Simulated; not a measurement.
# CH7AlSeSi: results and run times by method

CH7AlSeSi has 11 atoms, and is taken here as neutral and with spin multiplicity 1. A run at the CCSD(T)/def2-TZVPP level (261 basis functions) needed 5.2 min, on 4 threads of an Arm Neoverse N1.

Neighbour distances include: Si–Se 2.29 Å, Al–Se 2.60 Å, C–Se 2.02 Å, Al–C 1.96 Å. Single points, run with an electronic-structure code. Each one ran with 4 threads of an Arm Neoverse N1.

| Method | Basis | Energy (hartree) | Correlation energy (hartree) | HOMO–LUMO gap (eV) | Dipole (D) | Wall time | Notes |
| --- | --- | --- | --- | --- | --- | --- | --- |
| PBE-D4 | def2-TZVPP (261 functions) | −2975.12256 | – | 4.46 | 2.03 | 5.5 s | also forces |
| r²SCAN-D4 | def2-TZVPP (261 functions) | −2975.73999 | – | 4.95 | 2.06 | 10 s | also forces |
| B3LYP-D4 | def2-TZVPP (261 functions) | −2975.93237 | – | 5.98 | 1.98 | 11 s | also forces |
| PBE0-D4 | def2-TZVPP (261 functions) | −2975.26290 | – | 6.42 | – | 7.5 s |  |
| ωB97X-V | def2-TZVPP (261 functions) | −2975.51248 | – | 10.58 | – | 18 s |  |
| B2PLYP | def2-TZVPP (261 functions) | −2975.16736 | – | – | – | 12 s | 20 frozen orbitals |
| MP2 | def2-QZVPP (496 functions) | −2973.73851 | −0.99625 | – | – | 47 s | 20 frozen orbitals |
| CCSD(T) | def2-TZVPP (261 functions) | −2973.41997 | −0.74301 | – | – | 5.2 min | 20 frozen orbitals |

With matching settings and hardware, r²SCAN-D4/def2-TZVPP took about 1.8 times as long as PBE-D4/def2-TZVPP, and B3LYP-D4/def2-TZVPP about 2.0 times. No ratio to PBE-D4/def2-TZVPP is drawn for the other higher levels, since the runs differ in settings.

The CCSD(T)/def2-TZVPP run was launched with `dft run in.yaml --threads 4 --pin off --events-out ev --progress --plain --max-ram 10444MiB`.

Times are wall-clock times, each measured once on a host shared with other jobs, which makes it rough. The times of the program are those of a development build of December 2026. Unless noted, its times include a search for a lower state from other starts. The results hold for the settings shown, and need not be converged.
